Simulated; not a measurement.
# How long does r²SCAN take for Ca3PCl3?

The system is a crystal of composition Ca3PCl3. A relaxation of cell and atoms at the r²SCAN level (7 atoms, 6×6×6 k mesh) finished in 63 s, on 1 thread of an Arm Neoverse V1. Every run below took under five minutes.

Starting cell: 7 atoms, space group Pm-3m, edges of 5.689 Å, angles of 90°, 26.31 Å³ per atom. Relaxations of cell and atoms, run with an electronic-structure code. Settings: a 6×6×6 k mesh; no spin polarisation. Hardware for each run: 1 thread of an Arm Neoverse V1.

| Method | Basis | Relaxed volume (Å³/atom) | Gap (eV) | Wall time |
| --- | --- | --- | --- | --- |
| PBE | PAW, 420 eV | 26.58 | 1.85 | 35 s |
| r²SCAN | PAW, 500 eV | 26.15 | 2.16 | 63 s |

No ratio is drawn from the two times, since the runs differ in settings.

The r²SCAN run was launched with `dft run input.yaml --threads 1 --pin off --max-ram 2560MiB --backend cpu --events-out ev --progress --plain --runs-dir out`.

Each time is the wall time of a single run on a host shared with other jobs, which makes it rough. The program was a development build of December 2026, and later builds may differ in speed. Gaps are read on the k mesh, which can miss the band edges. The results hold for the settings shown, and need not be converged.
